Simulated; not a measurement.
# How long does r²SCAN take for CaZnF4?

The system is a crystal of composition CaZnF4. A relaxation of cell and atoms at the r²SCAN+rVV10 level (6 atoms, 8×8×8 k mesh) finished in 25 s, on 2 threads of an Intel Xeon 6975P-C (Granite Rapids).

Starting cell: 6 atoms, space group R-3m, edges of 6.267 Å, angles of 34.6°, 11.78 Å³ per atom. Relaxation of cell and atoms, computed with an electronic-structure code. Settings: plane waves to 500 eV with PAW; an 8×8×8 k mesh; no spin polarisation. r²SCAN+rVV10 took 25 s on 2 threads of an Intel Xeon 6975P-C (Granite Rapids). Result: relaxed volume 11.68 Å³/atom, gap 5.36 eV.

Starting cell: 6 atoms, space group P1, edges of 6.309, 6.281 and 6.297 Å, angles of 34.7°, 34.7° and 34.5°, 12.00 Å³ per atom. Relaxation of cell and atoms, run with an electronic-structure code. Settings: plane waves to 420 eV with PAW; a 6×6×6 k mesh; no spin polarisation. PBEsol took 47 s on 2 threads of an Intel Xeon 6975P-C (Granite Rapids). Result: relaxed volume 11.78 Å³/atom, gap 4.53 eV.

The r²SCAN+rVV10 run was launched with `dft run input.yaml --threads 2 --pin off --max-ram 2211MiB --backend cpu --events-out ev --progress --plain --runs-dir out`.

Each time is the wall time of a single run on a shared host, where other jobs can slow it. The program was a development build of December 2026, and later builds may differ in speed. Gaps are read on the k mesh, which can miss the band edges. Results belong to these settings; their convergence is not shown here.
